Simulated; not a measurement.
# What PBE and B3LYP cost for CBCl3O

CBCl3O (SMILES ClB(Cl)Cl.[C-]#[O+]) has 6 atoms, and is taken here as neutral and with spin multiplicity 1. A geometry optimisation at the B3LYP-D4/def2-TZVPP level (219 basis functions) finished in 3.9 min, on 4 threads of an Intel Xeon at 2.5 GHz (Skylake/Cascade Lake).

Neighbour distances at the start: B–Cl 1.75 Å, C–O 1.14 Å. No bond of normal length joins BCl3 and CO, which come within 3.15 Å. Geometry optimisations, computed with an electronic-structure code. Settings: def2-TZVPP (219 functions). Hardware for each run: 4 threads of an Intel Xeon at 2.5 GHz (Skylake/Cascade Lake).

| Method | Energy (hartree) | Dipole (D) | Wall time |
| --- | --- | --- | --- |
| r²SCAN-D4 | −1518.81980 | 0.40 | 5.0 min |
| B3LYP-D4 | −1519.04026 | 0.32 | 3.9 min |

No ratio is drawn from the two times, because of possibly different numbers of steps.

Neighbour distances at the start: B–Cl 1.75 Å, C–O 1.14 Å. No bond of normal length joins BCl3 and CO, which come within 3.50 Å. Geometry optimisation, computed with an electronic-structure code. Settings: def2-SVP (96 functions). PBE-D4 took 32 s on 4 threads of an Arm Neoverse V2. Result: energy −1517.62979 hartree, dipole 0.46 D.

The B3LYP-D4/def2-TZVPP run was launched with `dft run input.yaml --threads 4 --pin off --max-ram 10240MiB --backend cpu --events-out ev --progress --plain --runs-dir out`.

Times are wall-clock times, each measured once on a host shared with other jobs, which makes it rough. The times of the program are those of a development build of December 2026. Unless noted, its times include a search for a lower state from other starts. The results hold for the settings shown, and need not be converged.
